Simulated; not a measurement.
# NaSiSF at 3 levels of theory: results, times and hardware

NaSiSF has 4 atoms, and is taken here as neutral and with spin multiplicity 1. A run at the CCSD(T)/def2-TZVPP level (147 basis functions) took 24 s, on 2 threads of an Arm Neoverse V1. Every run below took under a minute.

Neighbour distances include: Si–S 2.05 Å, Na–S 2.59 Å, Na–Si 3.04 Å, Si–F 1.73 Å. Single points, run with an electronic-structure code. Hardware for each run: 2 threads of an Arm Neoverse V1.

| Method | Basis | Energy (hartree) | Correlation energy (hartree) | HOMO–LUMO gap (eV) | Dipole (D) | Wall time | Notes |
| --- | --- | --- | --- | --- | --- | --- | --- |
| PBE0 | def2-TZVPD (164 functions) | −949.56173 | – | 4.54 | 7.27 | 4.5 s | also forces |
| CCSD(T) | def2-TZVPP (147 functions) | −948.69961 | −0.74845 | – | – | 24 s | 12 frozen orbitals |

No ratio is drawn from the two times, since the runs differ in settings.

Another geometry was used too. Neighbour distances include: Si–S 2.05 Å, Na–S 2.52 Å, Na–Si 2.85 Å, Si–F 1.74 Å. Single point, run with an electronic-structure code. Settings: def2-SVP (65 functions); no search from other starts. r²SCAN-D4 took 1.2 s on 2 threads of an Arm Neoverse V1. Result: energy −949.46933 hartree.

The CCSD(T)/def2-TZVPP run was launched with `dft run input.yaml --threads 2 --pin off --max-ram 4350MiB --events-out events.jsonl --progress --plain --runs-dir runs`.

Each time is the wall time of a single run on a host shared with other jobs, which makes it rough. The times of the program are those of a development build of December 2026. Unless noted, its times include a search for a lower state from other starts. The results hold for the settings shown, and need not be converged.
